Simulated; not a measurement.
# Timings for YN3H6: HF and r²SCAN

YN3H6 has 10 atoms, and is taken here as neutral and with spin multiplicity 3, which need not be its ground state. A run at the r²SCAN-D4/def2-SVP level (103 basis functions) took 5.7 s, on 2 threads of an Arm Neoverse V1. Every run below took under ten seconds.

Neighbour distances: Y–N 2.63 to 2.93 Å, N–N 1.36 to 1.38 Å, Y–H 1.72 to 1.74 Å, N–H 1.01 to 1.02 Å. Single points, computed with an electronic-structure code. Settings: unrestricted. Each one ran with 2 threads of an Arm Neoverse V1.
- r²SCAN-D4 (def2-SVP, 103 functions; no search from other starts; core potential): 5.7 s; energy −205.76078 hartree
- HF (STO-3G, 48 functions): 0.95 s; energy −3461.97689 hartree

No ratio is drawn from the two times, since the runs differ in settings.

The r²SCAN-D4/def2-SVP run was launched with `dft run input.yaml --threads 2 --pin off --max-ram 5220MiB --events-out events.jsonl --progress --plain --runs-dir runs`.

Times are wall-clock times, each measured once on a host shared with other jobs, which makes it rough. The times of the program are those of a development build of December 2026. Unless noted, its times include a search for a lower state from other starts. The results hold for the settings shown, and need not be converged.
